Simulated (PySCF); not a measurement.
# How long does PBE0 take for C6H4N2?

C6H4N2 (SMILES C#Cc1ncccn1) has 12 atoms, and is taken here as neutral and with spin multiplicity 1. A TDDFT calculation at the PBE0/def2-SVPD level (192 basis functions) took 18 s in PySCF, on 1 thread of an Arm Neoverse V2. Every run below took under a minute.

Neighbour distances: C–N 1.32 to 1.33 Å, C–C 1.20 to 1.42 Å, C–H 1.05 to 1.08 Å. TDDFT calculation with polarisability, run with PySCF 2.14.0 (with in-house routines). Settings: def2-SVPD (192 functions); density fitting. PBE0 (6 singlets and 2 triplets) took 18 s on 1 thread of an Arm Neoverse V2. Result: lowest singlet excitation 4.13 eV, HOMO–LUMO gap 5.77 eV.

Neighbour distances: C–N 1.32 to 1.33 Å, C–C 1.20 to 1.42 Å, C–H 1.05 to 1.08 Å. NMR calculation, run with PySCF 2.14.0 (with in-house routines). Settings: pcSseg-1 (156 functions); density fitting; continuum solvent, tetrahydrofuran. KT3 took 21 s on 1 thread of an Arm Neoverse N1. Result: mean C shielding 65.4 ppm, mean H shielding 24.73 ppm, HOMO–LUMO gap 3.67 eV.

Times are wall-clock times, each measured once on a shared host, where other jobs can slow it. Results belong to these settings; their convergence is not shown here.
